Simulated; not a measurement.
# What PBE0 and B3LYP cost for C6H10

C6H10 (SMILES C=C1CC1CC) has 16 atoms, and is taken here as neutral and with spin multiplicity 1. A geometry optimisation at the B3LYP-D4/STO-3G level (40 basis functions) took 24 s, on 1 thread of an Arm Neoverse V1. Every run below took under a minute.

Neighbour distances at the start: C–C 1.34 to 1.55 Å, C–H 1.03 to 1.13 Å. Geometry optimisations, run with an electronic-structure code. Settings: STO-3G (40 functions). Each run used 1 thread of an Arm Neoverse V1.
- B3LYP-D4 (no search from other starts): 24 s; energy −231.77674 hartree, dipole 0.39 D
- PBE0: 35 s; energy −231.50280 hartree, dipole 0.39 D

No cost ratio is given, since the runs differ in settings.

The B3LYP-D4 run was launched with `dft run input.yaml --threads 1 --pin off --max-ram 2048MiB --backend cpu --events-out ev --progress --plain --runs-dir out`.

Times are wall-clock times, each measured once on a host shared with other jobs, which makes it rough. The program was a development build of December 2026, and later builds may differ in speed. Unless noted, its times include a search for a lower state from other starts. The results hold for the settings shown, and need not be converged.
